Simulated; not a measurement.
# C6H8Ge: results and run times by method

C6H8Ge has 15 atoms, and is taken here with a charge of +1 and with spin multiplicity 2. A run at the CCSD(T)/def2-TZVPP level (346 basis functions) needed 2.7 min, on one NVIDIA H100 GPU and 2 threads of an AMD EPYC 7R13 (Zen 3). Every run below took under five minutes.

Neighbour distances: Ge–C 1.95 Å, C–C 1.39 Å, Ge–H 1.54 Å, C–H 1.08 to 1.09 Å. Single points, run with an electronic-structure code. Settings: unrestricted. Hardware for each run: one NVIDIA H100 GPU and 2 threads of an AMD EPYC 7R13 (Zen 3).

| Method | Basis | Energy (hartree) | Correlation energy (hartree) | Wall time | Notes |
| --- | --- | --- | --- | --- | --- |
| PBE-D4 | def2-TZVPP (346 functions) | −2309.57995 | – | 16 s |  |
| r²SCAN-D4 | def2-TZVPP (346 functions) | −2310.05170 | – | 23 s |  |
| B3LYP-D4 | def2-TZVPP (346 functions) | −2310.27146 | – | 25 s |  |
| PBE0-D4 | def2-TZVPP (346 functions) | −2309.65765 | – | 21 s |  |
| ωB97M-V | def2-TZVPP (346 functions) | −2309.96649 | – | 27 s |  |
| B2PLYP | def2-TZVPP (346 functions) | −2309.61068 | – | 33 s | 15 frozen orbitals |
| MP2 | def2-QZVPP (671 functions) | −2308.53246 | −1.46240 | 37 s | 15 frozen orbitals |
| CCSD(T) | def2-TZVPP (346 functions) | −2308.26943 | −1.25117 | 2.7 min | 15 frozen orbitals |

No ratio to PBE-D4/def2-TZVPP is drawn for the higher levels, because of different settings or searches for a lower state. A busy host probably lengthened several of these runs.

The CCSD(T)/def2-TZVPP run was launched with `dft run in.yaml --threads 2 --pin off --events-out ev --progress --plain --max-ram 32768MiB --backend cuda --devices 0, --max-vram 18GiB`.

Times are wall-clock times, each measured once on a shared host, where other jobs can slow it. Other jobs may have used the GPU too. The times of the program are those of a development build of December 2026. Unless noted, its times include a search for a lower state from other starts. Results belong to these settings; their convergence is not shown here.
